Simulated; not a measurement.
# How long does r²SCAN50 take for C2H7FSi?

C2H7FSi (SMILES C[SiH2]CF) has 11 atoms, and is taken here as neutral and with spin multiplicity 3, which need not be its ground state. A run at the r²SCAN50/aug-pcseg-2 level (349 basis functions) needed 2.9 min, on 2 threads of an Arm Neoverse V1.

Neighbour distances: Si–C 1.87 to 1.90 Å, C–F 1.39 Å, Si–H 1.49 Å, C–H 1.09 to 1.10 Å. Single point with forces, run with an electronic-structure code. Settings: aug-pcseg-2 (349 functions); unrestricted. r²SCAN50 took 2.9 min on 2 threads of an Arm Neoverse V1. Result: energy −469.40530 hartree, dipole 2.03 D.

Another geometry was used too. Neighbour distances: Si–C 1.87 to 1.89 Å, C–F 1.36 Å, Si–H 1.52 to 1.56 Å, C–H 1.07 to 1.20 Å. The geometry need not be a minimum. Single point, computed with an electronic-structure code. Settings: def2-mTZVPP (124 functions); unrestricted. B3LYP-D4 took 7.0 s on 2 threads of an Arm Neoverse V1. Result: energy −469.58628 hartree.

The r²SCAN50/aug-pcseg-2 run was launched with `dft run in.yaml --threads 2 --pin off --events-out ev --progress --plain --max-ram 4352MiB`.

Times are wall-clock times, each measured once on a host shared with other jobs, which makes it rough. The program was a development build of December 2026, and later builds may differ in speed. Unless noted, its times include a search for a lower state from other starts. The results hold for the settings shown, and need not be converged.
